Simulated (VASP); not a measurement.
# Br: results and run times by method

The system is a crystal of composition Br. A relaxation of cell and atoms at the r²SCAN level (3 atoms, 3×3×6 k mesh) finished in 5.6 min in VASP, with 1 MPI rank on an AMD EPYC 9R45 (Zen 5).

Starting cell: 3 atoms, space group P6/mmm, edges of 5.925, 5.925 and 3.632 Å, angles of 90°, 90° and 120°, 36.80 Å³ per atom. Relaxations of cell and atoms, computed with VASP 6.6.1. Settings: plane waves to 600 eV with PAW (Br); no spin polarisation.

| Method | k mesh | Relaxed volume (Å³/atom) | Gap (eV) | Wall time | Hardware |
| --- | --- | --- | --- | --- | --- |
| PBE | 9×9×12 | 41.30 | none | 83 min | 1 MPI rank, virtual AMD Turin |
| PBEsol | 3×3×6 | 35.45 | none | 7.5 min | 1 MPI rank, Intel Xeon 6975P-C (Granite Rapids) |
| r²SCAN | 3×3×6 | 26.68 | none | 5.6 min | 1 MPI rank, AMD EPYC 9R45 (Zen 5) |

No ratio to PBE is drawn for r²SCAN, since the runs differ in hardware and settings. The cell relaxes to 26.68 Å³ per atom with r²SCAN, against 35.45 with PBEsol. The time of r²SCAN includes a first step with PBE, which took 14 s. A busy host probably lengthened the run of PBE.

Each step of the r²SCAN run was launched with `mpirun -np 1 vasp_std > vasp.out`.

Times are wall-clock times, each measured once on a host shared with other jobs, which makes it rough. The results hold for the settings shown, and need not be converged.
